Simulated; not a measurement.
# Timings for CH6AlSi2: HF and r²SCAN

CH6AlSi2 has 10 atoms, and is taken here with a charge of +1 and with spin multiplicity 1. A run at the r²SCAN-D4/def2-SVP level (98 basis functions) needed 3.0 s, on 1 thread of an Intel Xeon at 2.7 GHz.

Neighbour distances include: Al–Si 2.48 Å, Si–C 1.80 to 1.83 Å, Si–H 1.45 to 1.48 Å, Al–H 1.55 Å. Single points, computed with an electronic-structure code. Each one ran with 1 thread of an Intel Xeon at 2.7 GHz.
- r²SCAN-D4 (def2-SVP, 98 functions; no search from other starts): 3.0 s; energy −862.38521 hartree, HOMO–LUMO gap 2.83 eV
- HF (STO-3G, 38 functions): 0.39 s; energy −850.87741 hartree

No cost ratio is given, since the runs differ in settings.

The r²SCAN-D4/def2-SVP run was launched with `dft run input.yaml --threads 1 --pin off --max-ram 2610MiB --events-out events.jsonl --progress --plain --runs-dir runs`.

Each time is the wall time of a single run on a shared host, where other jobs can slow it. The times of the program are those of a development build of December 2026. Unless noted, its times include a search for a lower state from other starts. Results belong to these settings; their convergence is not shown here.
